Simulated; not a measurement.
# The cost of calculations on Hf8NHO15

The system is a supercell of composition Hf8NHO15 with a charge of +1 per cell. A run at the HSE06 level (25 atoms, 1×1×1 shifted k mesh) finished in 32 s, on one NVIDIA H100 GPU and 2 threads of an AMD EPYC 7R13 (Zen 3), building on an earlier run.

Cell: 25 atoms, edges of 7.471, 6.784 and 7.336 Å, angles of 63.8°, 65.7° and 61.7°, 11.36 Å³ per atom. Single points with forces, computed with an electronic-structure code. Settings: a 1×1×1 shifted k mesh; spin-polarised; total moment held. Hardware for each run: one NVIDIA H100 GPU and 2 threads of an AMD EPYC 7R13 (Zen 3).
- PBE (plane waves to 550 eV with PAW (an earlier set)): 2.4 s; gap 0.76 eV, largest force 0.029 eV/Å, net moment 1.00 μB
- r²SCAN (plane waves to 500 eV with PAW (an earlier set)): 4.9 s; gap 1.26 eV, largest force 0.333 eV/Å, net moment 1.00 μB
- HSE06 (plane waves to 420 eV with PAW (an earlier set); started from an earlier run; also populations, field gradients and analysis of states): 32 s; gap 2.30 eV, largest force 0.535 eV/Å, net moment 1.00 μB

No ratio to PBE is drawn for r²SCAN or HSE06, since the runs differ in settings. At one k point in this cell, the results of HSE06 may be off.

Times are wall-clock times, each measured once on a shared host, where other jobs can slow it. Other jobs may have used the GPU too. The program was a development build of December 2026, and later builds may differ in speed. With spin, its times can include a search for a lower state. Gaps lie between the cell's highest filled and lowest empty level on the k mesh. The 1×1×1 mesh is coarse, and a denser one would cost more. The results hold for the settings shown, and need not be converged.
